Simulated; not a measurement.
# What PBE and B2PLYP cost for ZrSiH3

ZrSiH3 has 5 atoms, and is taken here as neutral and with spin multiplicity 8, which need not be its ground state. A run at the B2PLYP/def2-SVP level (64 basis functions) needed 82 s, on 1 thread of an Arm Neoverse V2. Every run below took under five minutes.

Neighbour distances: Zr–Si 2.79 Å, Si–H 1.49 Å. Single points, run with an electronic-structure code. Settings: def2-SVP (64 functions); unrestricted; core potential. Each one ran with 1 thread of an Arm Neoverse V2.

| Method | Energy (hartree) | Dipole (D) | Wall time | Notes |
| --- | --- | --- | --- | --- |
| PBE | −337.60379 | – | 63 s |  |
| r²SCAN | −337.74723 | 5.29 | 3.1 min | also forces |
| HF | −336.66304 | – | 21 s |  |
| B3LYP | −337.76295 | – | 69 s |  |
| BHLYP | −337.61782 | – | 16 s |  |
| r²SCAN0 | −337.70134 | – | 71 s |  |
| B2PLYP | −337.41394 | – | 82 s | 9 frozen orbitals |

No ratio to PBE is drawn for the higher levels, because of different settings or searches for a lower state.

The B2PLYP run was launched with `dft run in.yaml --threads 1 --pin off --events-out ev --progress --plain --max-ram 2393MiB`.

Each time is the wall time of a single run on a host shared with other jobs, which makes it rough. The program was a development build of December 2026, and later builds may differ in speed. Unless noted, its times include a search for a lower state from other starts. Results belong to these settings; their convergence is not shown here.
